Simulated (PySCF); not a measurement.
# Timings for C7H4F3N: WP04 and PBE0

C7H4F3N (SMILES FC(F)=C(F)c1ccccn1) has 15 atoms, and is taken here as neutral and with spin multiplicity 1. An NMR calculation at the PBE0/pcSseg-1 level (207 basis functions) needed 89 s in PySCF, on 1 thread of an Intel Xeon at 2.5 GHz.

Neighbour distances: C–F 1.30 to 1.34 Å, C–N 1.33 to 1.34 Å, C–C 1.34 to 1.46 Å, C–H 1.09 to 1.10 Å. NMR calculations, computed with PySCF 2.14.0 (with in-house routines). Settings: density fitting.

| Method | Basis | Mean C shielding (ppm) | Mean H shielding (ppm) | HOMO–LUMO gap (eV) | Wall time | Hardware | Notes |
| --- | --- | --- | --- | --- | --- | --- | --- |
| PBE0 | pcSseg-1 (207 functions) | 40.7 | 23.15 | 5.40 | 89 s | 1 thread, Intel Xeon at 2.5 GHz | continuum solvent, water |
| WP04 | pcSseg-2 (452 functions) | 24.0 | 23.98 | 4.46 | 61 s | 2 threads, Intel Xeon 6975P-C (Granite Rapids) |  |

No ratio is drawn from the two times, since the runs differ in hardware and settings.

Each time is the wall time of a single run on a host shared with other jobs, which makes it rough. The results hold for the settings shown, and need not be converged.
